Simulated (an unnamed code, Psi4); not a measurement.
# How long does CCSD(T) take for C5H12O2?

C5H12O2 (SMILES CCOCOCC) has 19 atoms, and is taken here as neutral and with spin multiplicity 1. A run at the CCSD(T)/def2-TZVPP level (385 basis functions) finished in 26 s in the unnamed code, on one NVIDIA H100 GPU and 2 threads of an AMD EPYC 7R13 (Zen 3).

Neighbour distances: C–O 1.37 to 1.42 Å, C–C 1.51 to 1.52 Å, C–H 1.09 to 1.11 Å. Single points, run with the unnamed code. Each one ran with one NVIDIA H100 GPU and 2 threads of an AMD EPYC 7R13 (Zen 3).

| Method | Basis | Energy (hartree) | Correlation energy (hartree) | HOMO–LUMO gap (eV) | Dipole (D) | Wall time | Notes |
| --- | --- | --- | --- | --- | --- | --- | --- |
| LDA | def2-TZVPP (385 functions) | −345.37488 | – | 6.23 | – | 3.6 s |  |
| BLYP-D4 | def2-TZVPP (385 functions) | −348.20464 | – | 6.20 | – | 4.4 s |  |
| B97M-V | def2-TZVPP (385 functions) | −348.27923 | – | 6.91 | – | 5.5 s |  |
| r²SCAN-D4 | def2-TZVPP (385 functions) | −348.12453 | – | 7.34 | 1.72 | 5.5 s | also forces |
| BHLYP-D4 | def2-TZVPP (385 functions) | −348.13236 | – | 10.78 | – | 5.5 s |  |
| HSE06-D4 | def2-TZVPP (385 functions) | −347.90671 | – | 7.87 | – | 6.0 s |  |
| PBE0-D4 | def2-TZVPP (385 functions) | −347.92671 | – | 8.64 | – | 4.1 s |  |
| PBE-QIDH | def2-TZVPP (385 functions) | −347.87014 | – | – | – | 7.0 s | 7 frozen orbitals |
| MP2 | def2-QZVPP (759 functions) | −347.62450 | −1.43759 | – | – | 9.0 s | 7 frozen orbitals |
| RPA@PBE | def2-TZVPP (385 functions) | −348.29033 | −2.19601 | – | – | 8.5 s | 7 frozen orbitals |
| CCSD(T) | def2-TZVPP (385 functions) | −347.62918 | −1.45864 | – | – | 26 s | 7 frozen orbitals |

No ratio to LDA/def2-TZVPP is drawn for the higher levels, because of different settings or a GPU on a shared host.

Another geometry was used too. Neighbour distances: C–O 1.39 to 1.42 Å, C–C 1.51 Å, C–H 1.09 to 1.10 Å. Single points, computed with the unnamed code.

| Method | Basis | Energy (hartree) | Correlation energy (hartree) | HOMO–LUMO gap (eV) | Dipole (D) | Wall time | Hardware | Notes |
| --- | --- | --- | --- | --- | --- | --- | --- | --- |
| PBE | def2-SVPD (242 functions) | −347.51539 | – | 6.28 | 0.30 | 8.7 s | 4 threads, AMD EPYC 9R45 (Zen 5) | also forces |
| MRCISD+Q(6,6) | def2-mTZVP (179 functions) | −347.25159 | – | – | – | 1.9 min | 4 threads, Arm Neoverse V1 |  |
| CCSDT | STO-3G (47 functions) | −342.14583 | −0.43154 | – | – | 13 s | 4 threads, Intel Xeon 6975P-C (Granite Rapids) | 7 frozen orbitals |

No ratio to PBE/def2-SVPD is drawn for MRCISD+Q(6,6)/def2-mTZVP or CCSDT/STO-3G, since the runs differ in hardware and settings.

The geometry is the same as just above. Single points, computed with Psi4 1.11. Settings: def2-TZVP (289 functions); density fitting.

| Method | Energy (hartree) | Correlation energy (hartree) | HOMO–LUMO gap (eV) | Dipole (D) | Notes |
| --- | --- | --- | --- | --- | --- |
| PBE | −347.88105 | – | 6.68 | 0.29 |  |
| TPSS | −348.37587 | – | 7.02 | 0.28 | also forces |
| HF | −346.16985 | – | 15.63 | 0.25 | also forces |
| TPSSh | −348.34124 | – | 7.95 | 0.28 | also forces |
| B2PLYP | −348.02208 | – | – | – | 7 frozen orbitals; density fitting for correlation |
| MP2 | −347.48197 | −1.31212 | – | – | 7 frozen orbitals; density fitting for correlation |

The CCSD(T)/def2-TZVPP run was launched with `dft run in.yaml --threads 2 --pin off --events-out ev --progress --plain --max-ram 32768MiB --backend cuda --devices 0, --max-vram 18GiB`.

Times are wall-clock times, each measured once on a shared host, where other jobs can slow it. Other jobs may have used the GPU too. The unnamed code was a development build of December 2026, and later builds may differ in speed. Unless noted, its times include a search for a lower state from other starts. The results hold for the settings shown, and need not be converged.
